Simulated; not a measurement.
# CH4BrClMgO at 2 levels of theory: results, times and hardware

CH4BrClMgO has 9 atoms, and is taken here as neutral and with spin multiplicity 1. A geometry optimisation at the PBE0-D4/def2-SVP level (116 basis functions) needed 71 s, on 2 threads of an Arm Neoverse V2. Every run below took under five minutes.

Neighbour distances at the start include: Mg–Cl 2.19 Å, Mg–O 1.99 Å, C–O 1.38 Å, Br–H 1.48 Å. No bond of normal length joins CH3ClMgO and HBr, which come within 2.26 Å. Geometry optimisation, computed with an electronic-structure code. Settings: def2-SVP (116 functions). PBE0-D4 took 71 s on 2 threads of an Arm Neoverse V2. Result: energy −3349.06159 hartree, dipole 5.83 D.

Neighbour distances at the start include: Mg–Cl 2.19 Å, Mg–O 2.00 Å, C–O 1.40 Å, Br–H 1.48 Å. No bond of normal length joins CH3ClMgO and HBr, which come within 2.26 Å. Geometry optimisation, computed with an electronic-structure code. Settings: def2-SVP (116 functions). B3LYP-D4 took 57 s on 2 threads of an Intel Xeon Platinum 8488C (Sapphire Rapids). Result: energy −3349.81422 hartree, dipole 5.93 D.

The PBE0-D4 run was launched with `dft run input.yaml --threads 2 --pin off --max-ram 3072MiB --backend cpu --events-out ev --progress --plain --runs-dir out`.

Times are wall-clock times, each measured once on a host shared with other jobs, which makes it rough. The program was a development build of December 2026, and later builds may differ in speed. Unless noted, its times include a search for a lower state from other starts. The results hold for the settings shown, and need not be converged.
